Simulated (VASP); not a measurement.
# What PBE and r²SCAN cost for ThO2

The system is a crystal of composition ThO2. A run at the r²SCAN level (6 atoms, 6×6×4 k mesh) took 9.6 min in VASP, with 1 MPI rank on an Intel Xeon Platinum 8375C (Ice Lake).

Cell: 6 atoms, space group P4/nmm, edges of 3.777, 3.777 and 5.939 Å, angles of 90°, 14.12 Å³ per atom. Single point with forces, stress and populations, run with VASP 6.6.1. Settings: plane waves to 600 eV with PAW (O, Th); a 6×6×4 k mesh; noncollinear spin. PBE+SOC took 14 min with 1 MPI rank on an Intel Xeon Platinum 8375C (Ice Lake). Result: pressure 0.0 GPa, largest force 0.053 eV/Å.

Another cell: 6 atoms, space group P4/nmm, edges of 3.776, 3.776 and 5.937 Å, angles of 90°, 14.10 Å³ per atom. Single point with forces, stress and fields on a grid, computed with VASP 6.6.1. Settings: plane waves to 800 eV with PAW (O, Th); a 6×6×4 k mesh; no spin polarisation. r²SCAN took 9.6 min with 1 MPI rank on an Intel Xeon Platinum 8375C (Ice Lake). Result: gap 2.72 eV, pressure −1.6 GPa, largest force 0.041 eV/Å.

The time of r²SCAN includes a first step with PBE, which took 2.5 min.

Each step of the r²SCAN run was launched with `mpirun -np 1 vasp_std > vasp.out`.

Times are wall-clock times, each measured once on a host shared with other jobs, which makes it rough. Gaps are read on the k mesh, which can miss the band edges. The results hold for the settings shown, and need not be converged.
